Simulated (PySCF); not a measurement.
# What BLYP and B3LYP cost for CH2FO3S

CH2FO3S has 8 atoms, and is taken here as neutral and with spin multiplicity 2. A run at the B3LYP-D3(BJ)/def2-TZVP level (204 basis functions) finished in 43 s in PySCF, on 1 thread of an Intel Xeon at 2.5 GHz. Every run below took under a minute.

Neighbour distances: S–O 1.45 to 1.46 Å, C–S 2.24 Å, C–F 1.30 Å, C–H 1.10 Å. Single points, run with PySCF 2.14.0 (with in-house routines). Settings: unrestricted; density fitting. Hardware for each run: 1 thread of an Intel Xeon at 2.5 GHz.

| Method | Basis | Energy (hartree) | Dipole (D) | Wall time |
| --- | --- | --- | --- | --- |
| BLYP | cc-pVDZ (98 functions) | −762.80485 | 3.13 | 23 s |
| B3LYP-D3(BJ) | def2-TZVP (204 functions) | −763.10657 | 3.49 | 43 s |

No ratio is drawn from the two times, since the runs differ in settings.

Times are wall-clock times, each measured once on a host shared with other jobs, which makes it rough. Results belong to these settings; their convergence is not shown here.
